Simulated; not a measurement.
How long does CCSD(T) take for CH3OSi?

CH3OSi has 6 atoms, and is taken here as neutral and with spin multiplicity 2. A run at the CCSD(T)/def2-TZVPP level (146 basis functions) took 21 s, on 2 threads of an AMD EPYC 9R45 (Zen 5).

Neighbour distances include: Si–C 1.85 Å, C–O 1.33 Å, Si–H 1.52 Å, O–H 0.97 Å. Single points, computed with an electronic-structure code. Settings: def2-TZVPP (146 functions); unrestricted. Each run used 2 threads of an AMD EPYC 9R45 (Zen 5).

Method     Energy (hartree)  Correlation energy (hartree)  Wall time  Notes
PBE-D4     −404.30600        –                             1.2 s
r²SCAN-D4  −404.49159        –                             2.5 s
B3LYP-D4   −404.61023        –                             1.6 s
PBE0-D4    −404.33108        –                             1.8 s
ωB97M-V    −404.51643        –                             3.4 s
CCSD(T)    −403.91230        −0.54236                      21 s       7 frozen orbitals

No ratio to PBE-D4 is drawn for the higher levels, because of different settings or searches for a lower state.

The CCSD(T) run was launched with:
    dft run in.yaml --threads 2 --pin off --events-out ev --progress --plain --max-ram 4352MiB

Times are wall-clock times, each measured once on a shared host, where other jobs can slow it. The times of the program are those of a development build of December 2026. Unless noted, its times include a search for a lower state from other starts. The results hold for the settings shown, and need not be converged.
